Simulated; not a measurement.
# The cost of calculations on CH4F3MoNO

CH4F3MoNO (SMILES C[N]=[Mo]([OH])([F])([F])[F]) has 11 atoms, and is taken here as neutral and with spin multiplicity 1. A run at the CCSD(T)/def2-SVP level (135 basis functions) finished in 88 s, on 4 threads of an Arm Neoverse N1. Every run below took under five minutes.

Neighbour distances include: Mo–F 1.87 Å, Mo–O 1.86 Å, Mo–N 1.68 Å, C–N 1.41 Å. Single points, computed with an electronic-structure code. Settings: core potential. Hardware for each run: 4 threads of an Arm Neoverse N1.

| Method | Basis | Energy (hartree) | Correlation energy (hartree) | HOMO–LUMO gap (eV) | Dipole (D) | Wall time | Notes |
| --- | --- | --- | --- | --- | --- | --- | --- |
| LDA | def2-TZVPP (298 functions) | −535.30441 | – | 3.61 | – | 3.2 s |  |
| revPBE-D4 | def2-TZVPP (298 functions) | −538.58303 | – | 3.68 | – | 6.0 s |  |
| B97M-V | def2-TZVPP (298 functions) | −538.50851 | – | 4.08 | – | 27 s |  |
| r²SCAN-D4 | def2-TZVPP (298 functions) | −538.48396 | – | 3.98 | 5.40 | 13 s | also forces |
| HSE06-D4 | def2-TZVPP (298 functions) | −538.12274 | – | 5.15 | – | 9.5 s |  |
| PBE0-D4 | def2-TZVPP (298 functions) | −538.14388 | – | 5.94 | – | 9.0 s |  |
| r²SCANh-D4 | def2-TZVPP (298 functions) | −538.42093 | – | 4.85 | – | 14 s |  |
| B2PLYP | def2-TZVPP (298 functions) | −538.27316 | – | – | – | 21 s | 6 frozen orbitals |
| MP2 | def2-TZVPP (298 functions) | −537.65597 | −1.99194 | – | – | 14 s | 6 frozen orbitals |
| RPA@PBE | def2-TZVPP (298 functions) | −538.43132 | −2.89663 | – | – | 22 s | 6 frozen orbitals |
| CCSD(T) | def2-SVP (135 functions) | −536.57302 | −1.53015 | – | – | 88 s | 6 frozen orbitals |

On like hardware and at like settings, B2PLYP/def2-TZVPP took about 6.4 times as long as LDA/def2-TZVPP, MP2/def2-TZVPP about 4.2 times and RPA@PBE/def2-TZVPP about 6.7 times. No ratio to LDA/def2-TZVPP is drawn for r²SCAN-D4/def2-TZVPP or CCSD(T)/def2-SVP, since the runs differ in settings.

The CCSD(T)/def2-SVP run was launched with `dft run in.yaml --threads 4 --pin off --events-out ev --progress --plain --max-ram 11315MiB`.

Times are wall-clock times, each measured once on a host shared with other jobs, which makes it rough. The times of the program are those of a development build of December 2026. Unless noted, its times include a search for a lower state from other starts. Results belong to these settings; their convergence is not shown here.
